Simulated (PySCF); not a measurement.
# How long does PBE0 take for C6H8S2?

C6H8S2 (SMILES CCc1csc(S)c1) has 16 atoms, and is taken here as neutral and with spin multiplicity 1. An NMR calculation at the PBE0/pcSseg-1 level (190 basis functions) finished in 29 s in PySCF, on 1 thread of an Arm Neoverse V2. Every run below took under a minute.

Neighbour distances: C–S 1.72 to 1.76 Å, C–C 1.36 to 1.53 Å, S–H 1.33 Å, C–H 1.07 to 1.09 Å. NMR calculations, run with PySCF 2.14.0 (with in-house routines). Settings: density fitting. Hardware for each run: 1 thread of an Arm Neoverse V2.

| Method | Basis | Mean C shielding (ppm) | Mean H shielding (ppm) | HOMO–LUMO gap (eV) | Wall time | Notes |
| --- | --- | --- | --- | --- | --- | --- |
| LC-ωPBE | pcSseg-0 (96 functions) | 95.3 | 30.21 | 10.48 | 17 s |  |
| PBE0 | pcSseg-1 (190 functions) | 87.5 | 28.50 | 5.67 | 29 s | also field gradients |

No ratio is drawn from the two times, since the runs differ in settings.

Each time is the wall time of a single run on a host shared with other jobs, which makes it rough. The results hold for the settings shown, and need not be converged.
